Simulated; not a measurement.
# CH3LiOSi: results and run times by method

CH3LiOSi has 7 atoms, and is taken here as neutral and with spin multiplicity 1. A run at the B3LYP-D4/def2-TZVPP level (165 basis functions) finished in 3.3 s, on 2 threads of an Arm Neoverse V2.

Neighbour distances include: Si–O 1.83 Å, C–O 1.43 Å, Li–C 1.94 Å, Si–H 1.58 Å. Single points, run with an electronic-structure code. Settings: def2-TZVPP (165 functions). Each one ran with 2 threads of an Arm Neoverse V2.

| Method | Energy (hartree) | HOMO–LUMO gap (eV) | Wall time |
| --- | --- | --- | --- |
| PBE-D4 | −411.73800 | – | 3.2 s |
| r²SCAN-D4 | −411.93371 | – | 7.0 s |
| B3LYP-D4 | −412.06731 | – | 3.3 s |
| PBE0-D4 | −411.75157 | 1.65 | 2.7 s |
| ωB97M-V | −411.94024 | – | 8.5 s |

On like hardware and at like settings, r²SCAN-D4 took about 2.2 times as long as PBE-D4, and ωB97M-V about 2.7 times.

The B3LYP-D4 run was launched with `dft run in.yaml --threads 2 --pin off --events-out ev --progress --plain --max-ram 4352MiB`.

Each time is the wall time of a single run on a host shared with other jobs, which makes it rough. The program was a development build of December 2026, and later builds may differ in speed. Unless noted, its times include a search for a lower state from other starts. Results belong to these settings; their convergence is not shown here.
